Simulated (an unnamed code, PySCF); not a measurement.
# C3H9NSeSi: results and run times by method

C3H9NSeSi (SMILES C=CC[Se][SiH2]N) has 15 atoms, and is taken here as neutral and with spin multiplicity 1.

Neighbour distances include: Si–Se 2.29 Å, C–Se 2.00 Å, Si–N 1.72 Å, C–C 1.32 to 1.48 Å. Single points, run with the unnamed code. Each run used 4 threads of an Arm Neoverse V1.

| Method | Basis | Energy (hartree) | Wall time | Notes |
| --- | --- | --- | --- | --- |
| r²SCAN-D4 | def2-SVP (151 functions) | −2864.90286 | 2.4 s | no search from other starts |
| HF | STO-3G (56 functions) | −2830.35629 | 0.30 s |  |

Another geometry was used too. Neighbour distances include: Si–Se 2.31 Å, C–Se 2.00 Å, Si–N 1.72 Å, C–C 1.32 to 1.48 Å. NMR calculation with field gradients, run with PySCF 2.14.0 (with in-house routines). Settings: pcSseg-1 (178 functions); density fitting; PBE0. Result: mean C shielding 85.3 ppm, mean H shielding 27.75 ppm, HOMO–LUMO gap 5.85 eV.

The r²SCAN-D4/def2-SVP run was launched with `dft run input.yaml --threads 4 --pin off --max-ram 7830MiB --events-out events.jsonl --progress --plain --runs-dir runs`.

Each time is the wall time of a single run on a host shared with other jobs, which makes it rough. The times of the unnamed code are those of a development build of December 2026. Unless noted, its times include a search for a lower state from other starts. Results belong to these settings; their convergence is not shown here.
